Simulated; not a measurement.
# What LDA and CCSD(T) cost for C2H8O2Zr

C2H8O2Zr (SMILES [CH3][Zr]([CH3])([OH])[OH]) has 13 atoms, and is taken here as neutral and with spin multiplicity 1. A run at the CCSD(T)/def2-TZVPP level (292 basis functions) needed 22 min, on 4 threads of an Arm Neoverse V2.

Neighbour distances: Zr–O 1.92 Å, Zr–C 2.23 Å, O–H 0.95 Å, C–H 1.10 Å. Single points, computed with an electronic-structure code. Settings: core potential. Each one ran with 4 threads of an Arm Neoverse V2.

| Method | Basis | Energy (hartree) | Correlation energy (hartree) | HOMO–LUMO gap (eV) | Dipole (D) | Wall time | Notes |
| --- | --- | --- | --- | --- | --- | --- | --- |
| LDA | def2-TZVPP (292 functions) | −276.80105 | – | 4.29 | – | 1.8 s |  |
| revPBE-D4 | def2-TZVPP (292 functions) | −278.75706 | – | 4.46 | – | 3.0 s |  |
| B97M-V | def2-TZVPP (292 functions) | −278.73628 | – | 5.04 | – | 14 s |  |
| r²SCAN-D4 | def2-TZVPP (292 functions) | −278.67164 | – | 4.95 | 2.34 | 7.5 s | also forces |
| BHLYP-D4 | def2-TZVPP (292 functions) | −278.55699 | – | 8.64 | – | 4.6 s |  |
| HSE06-D4 | def2-TZVPP (292 functions) | −278.48379 | – | 5.91 | – | 4.5 s |  |
| PBE0-D4 | def2-TZVPP (292 functions) | −278.49761 | – | 6.69 | – | 4.2 s |  |
| PBE-QIDH | def2-TZVPP (292 functions) | −278.40254 | – | – | – | 8.5 s | 4 frozen orbitals |
| MP2 | def2-QZVPP (549 functions) | −278.22188 | −1.31884 | – | – | 31 s | 4 frozen orbitals |
| RPA@PBE | def2-TZVPP (292 functions) | −278.70922 | −1.89448 | – | – | 11 s | 4 frozen orbitals |
| CCSD(T) | def2-TZVPP (292 functions) | −278.17002 | −1.28247 | – | – | 22 min | 4 frozen orbitals |

On like hardware and at like settings, PBE-QIDH/def2-TZVPP took about 4.7 times as long as LDA/def2-TZVPP, RPA@PBE/def2-TZVPP about 6.1 times and CCSD(T)/def2-TZVPP about 720 times. No ratio to LDA/def2-TZVPP is drawn for r²SCAN-D4/def2-TZVPP or MP2/def2-QZVPP, since the runs differ in settings.

The CCSD(T)/def2-TZVPP run was launched with `dft run in.yaml --threads 4 --pin off --events-out ev --progress --plain --max-ram 11315MiB`.

Times are wall-clock times, each measured once on a shared host, where other jobs can slow it. The program was a development build of December 2026, and later builds may differ in speed. Unless noted, its times include a search for a lower state from other starts. The results hold for the settings shown, and need not be converged.
